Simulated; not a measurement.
# C3H8SSi: results and run times by method

C3H8SSi (SMILES CC1CS[SiH2]1) has 13 atoms, and is taken here as neutral and with spin multiplicity 1. A run at the CCSD(T)/def2-SVP level (118 basis functions) took 13 s, on 2 threads of an Arm Neoverse V1. Every run below took under a minute.

Neighbour distances include: Si–S 2.16 Å, C–S 1.88 Å, Si–C 1.90 Å, C–C 1.53 to 1.55 Å. Single points, run with an electronic-structure code. Hardware for each run: 2 threads of an Arm Neoverse V1.

| Method | Basis | Energy (hartree) | Correlation energy (hartree) | Wall time | Notes |
| --- | --- | --- | --- | --- | --- |
| MP2 | def2-TZVPP (289 functions) | −805.61320 | −0.81468 | 9.3 s | 13 frozen orbitals |
| CCSD(T) | def2-SVP (118 functions) | −805.16868 | −0.74069 | 13 s | 13 frozen orbitals |

No cost ratio is given, since the runs differ in settings.

Another geometry was used too. Neighbour distances include: Si–S 2.15 Å, C–S 1.84 Å, Si–C 1.91 Å, C–C 1.52 to 1.54 Å. Single point, computed with an electronic-structure code. Settings: def2-SVP (118 functions); no search from other starts. r²SCAN-D4 took 3.6 s on 2 threads of an Arm Neoverse V1. Result: energy −806.39249 hartree.

The CCSD(T)/def2-SVP run was launched with `dft run input.yaml --threads 2 --pin off --max-ram 4350MiB --events-out events.jsonl --progress --plain --runs-dir runs`.

Times are wall-clock times, each measured once on a host shared with other jobs, which makes it rough. The times of the program are those of a development build of December 2026. Unless noted, its times include a search for a lower state from other starts. The results hold for the settings shown, and need not be converged.
